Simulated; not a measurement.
# What HF and r²SCAN cost for BSiPH4F

BSiPH4F (SMILES FPB[SiH2+]) has 8 atoms, and is taken here with a charge of +1 and with spin multiplicity 1. A run at the r²SCAN-D4/def2-SVP level (84 basis functions) finished in 0.60 s, on 2 threads of an Intel Xeon 6975P-C (Granite Rapids).

Neighbour distances include: P–F 1.62 Å, B–P 1.75 Å, B–Si 1.93 Å, P–H 1.38 Å. Single points, computed with an electronic-structure code. Hardware for each run: 2 threads of an Intel Xeon 6975P-C (Granite Rapids).
- r²SCAN-D4 (def2-SVP, 84 functions; no search from other starts): 0.60 s; energy −757.18984 hartree, HOMO–LUMO gap 2.28 eV
- HF (STO-3G, 32 functions): 0.08 s; energy −746.98793 hartree

No cost ratio is given, since the runs differ in settings.

The r²SCAN-D4/def2-SVP run was launched with `dft run input.yaml --threads 2 --pin off --max-ram 4350MiB --events-out events.jsonl --progress --plain --runs-dir runs`.

Times are wall-clock times, each measured once on a shared host, where other jobs can slow it. The times of the program are those of a development build of December 2026. Unless noted, its times include a search for a lower state from other starts. Results belong to these settings; their convergence is not shown here.
